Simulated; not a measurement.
LiZn2GeBr at 2 levels of theory: results, times and hardware

The system is a periodic cell of composition LiZn2GeBr. A run at the r²SCAN level (5 atoms, 8×8×4 k mesh) finished in 4.1 min, on 1 thread of an AMD EPYC 7R43 (Zen 3). Every run below took under five minutes.

Cell: 5 atoms, edges of 4.282, 4.282 and 7.801 Å, angles of 105.8°, 105.8° and 60°, 23.51 Å³ per atom. Single points with forces, stress, bands on a path, DOS, Bader charges and populations, run with an electronic-structure code. Settings: an 8×8×4 k mesh; no spin polarisation. Each run used 1 thread of an AMD EPYC 7R43 (Zen 3).

Method  Basis        Gap (eV)  Pressure (GPa)  Largest force (eV/Å)  Wall time
PBE     PAW, 420 eV  none      0.0             0.008                 2.6 min
r²SCAN  PAW, 500 eV  none      −1.7            0.222                 4.1 min

No cost ratio is given, since the runs differ in settings.

The r²SCAN run was launched with:
    dft run input.yaml --threads 1 --pin off --max-ram 2560MiB --backend cpu --events-out ev --progress --plain --runs-dir out

Each time is the wall time of a single run on a host shared with other jobs, which makes it rough. The program was a development build of December 2026, and later builds may differ in speed. Results belong to these settings; their convergence is not shown here.
